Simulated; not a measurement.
Al35N35F: results and run times by method

The system is a supercell of composition Al35N35F with a charge of +1 per cell. A run at the HSE06 level (71 atoms, 1×1×1 shifted k mesh) took 2.2 min, on 8 threads of an Intel Xeon Platinum 8488C (Sapphire Rapids), building on an earlier run. Every run below took under five minutes.

Cell: 71 atoms, edges of 9.389, 9.389 and 10.035 Å, angles of 90°, 90° and 120°, 10.79 Å³ per atom. Single points with forces, computed with an electronic-structure code. Settings: spin-polarised; total moment held. Each one ran with 8 threads of an Intel Xeon Platinum 8488C (Sapphire Rapids).

Method  Basis                         k mesh         Gap (eV)  Largest force (eV/Å)  Net moment (μB)  Wall time  Notes
PBE     PAW (an earlier set), 420 eV  2×2×2 shifted  0.65      0.095                 2.00             37 s       started from an earlier run; also populations, field gradients and analysis of states
r²SCAN  PAW (an earlier set), 500 eV  1×1×1 shifted  0.82      0.152                 2.00             26 s
HSE06   PAW (an earlier set), 420 eV  1×1×1 shifted  1.26      0.174                 2.00             2.2 min    started from an earlier run; also populations, field gradients and analysis of states

No ratio to PBE is drawn for r²SCAN or HSE06, since the runs differ in settings. At one k point in this cell, the results of HSE06 may be off.

The HSE06 run was launched with:
    dft run input.yaml --threads 8 --pin off --max-ram 19783MiB --backend cpu --events-out ev --progress --plain --runs-dir out

Each time is the wall time of a single run on a shared host, where other jobs can slow it. The program was a development build of December 2026, and later builds may differ in speed. With spin, its times can include a search for a lower state. Gaps lie between the cell's highest filled and lowest empty level on the k mesh. The 1×1×1 mesh is coarse, and a denser one would cost more. The results hold for the settings shown, and need not be converged.
